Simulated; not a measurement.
# What HF and r²SCAN cost for GeSiH2BrF

GeSiH2BrF (SMILES Br.[F][Ge]#[SiH]) has 6 atoms, and is taken here as neutral and with spin multiplicity 1. A run at the r²SCAN-D4/def2-SVP level (106 basis functions) needed 1.8 s, on 2 threads of an Intel Xeon at 2.7 GHz.

Neighbour distances: Ge–Si 2.46 Å, Ge–F 1.92 Å, Br–H 1.40 Å, Si–H 1.53 Å. No bond of normal length joins HBr and GeSiHF, which come within 1.93 Å. Single points, run with an electronic-structure code. Each run used 2 threads of an Intel Xeon at 2.7 GHz.

| Method | Basis | Energy (hartree) | Wall time | Notes |
| --- | --- | --- | --- | --- |
| r²SCAN-D4 | def2-SVP (106 functions) | −5040.81254 | 1.8 s | no search from other starts |
| HF | STO-3G (52 functions) | −4981.07081 | 0.66 s |  |

No cost ratio is given, since the runs differ in settings.

The r²SCAN-D4/def2-SVP run was launched with `dft run input.yaml --threads 2 --pin off --max-ram 4350MiB --events-out events.jsonl --progress --plain --runs-dir runs`.

Each time is the wall time of a single run on a host shared with other jobs, which makes it rough. The times of the program are those of a development build of December 2026. Unless noted, its times include a search for a lower state from other starts. The results hold for the settings shown, and need not be converged.
